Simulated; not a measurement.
# What r²SCAN and PBE0 cost for GeSiNCl

GeSiNCl has 4 atoms, and is taken here as neutral and with spin multiplicity 3, which need not be its ground state. A run at the PBE0/def2-TZVPD level (180 basis functions) needed 12 s, on 2 threads of an Arm Neoverse V2.

Neighbour distances: Ge–Cl 2.22 Å, Ge–N 1.83 Å, Si–N 1.59 Å. Single point, computed with an electronic-structure code. Settings: def2-TZVPD (180 functions); unrestricted. PBE0 took 12 s on 2 threads of an Arm Neoverse V2. Result: energy −2880.84747 hartree.

Another geometry was used too. Neighbour distances: Ge–Cl 2.22 Å, Ge–N 1.79 Å, Si–N 1.61 Å. Single point, run with an electronic-structure code. Settings: def2-SVP (82 functions); unrestricted; no search from other starts. r²SCAN-D4 took 3.3 s on 2 threads of an Arm Neoverse V2. Result: energy −2880.77535 hartree.

The PBE0/def2-TZVPD run was launched with `dft run input.yaml --threads 2 --pin off --max-ram 4350MiB --events-out events.jsonl --progress --plain --runs-dir runs`.

Times are wall-clock times, each measured once on a shared host, where other jobs can slow it. The program was a development build of December 2026, and later builds may differ in speed. Unless noted, its times include a search for a lower state from other starts. The results hold for the settings shown, and need not be converged.
